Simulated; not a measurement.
# Timings for GaSi2H4Cl: HF and r²SCAN

GaSi2H4Cl (SMILES [SiH3][Si][GaH][Cl]) has 8 atoms, and is taken here as neutral and with spin multiplicity 1. A run at the r²SCAN-D4/def2-SVP level (106 basis functions) finished in 1.1 s, on 2 threads of an Intel Xeon 6975P-C (Granite Rapids). Every run below took under ten seconds.

Neighbour distances include: Ga–Cl 2.14 Å, Ga–Si 2.45 Å, Si–Si 2.39 Å, Ga–H 1.66 Å. Single points, run with an electronic-structure code. Each run used 2 threads of an Intel Xeon 6975P-C (Granite Rapids).

| Method | Basis | Energy (hartree) | HOMO–LUMO gap (eV) | Wall time | Notes |
| --- | --- | --- | --- | --- | --- |
| r²SCAN-D4 | def2-SVP (106 functions) | −2965.76613 | 1.54 | 1.1 s | no search from other starts |
| HF | STO-3G (49 functions) | −2929.00093 | – | 0.34 s |  |

No cost ratio is given, since the runs differ in settings.

The r²SCAN-D4/def2-SVP run was launched with `dft run input.yaml --threads 2 --pin off --max-ram 4350MiB --events-out events.jsonl --progress --plain --runs-dir runs`.

Each time is the wall time of a single run on a host shared with other jobs, which makes it rough. The times of the program are those of a development build of December 2026. Unless noted, its times include a search for a lower state from other starts. The results hold for the settings shown, and need not be converged.
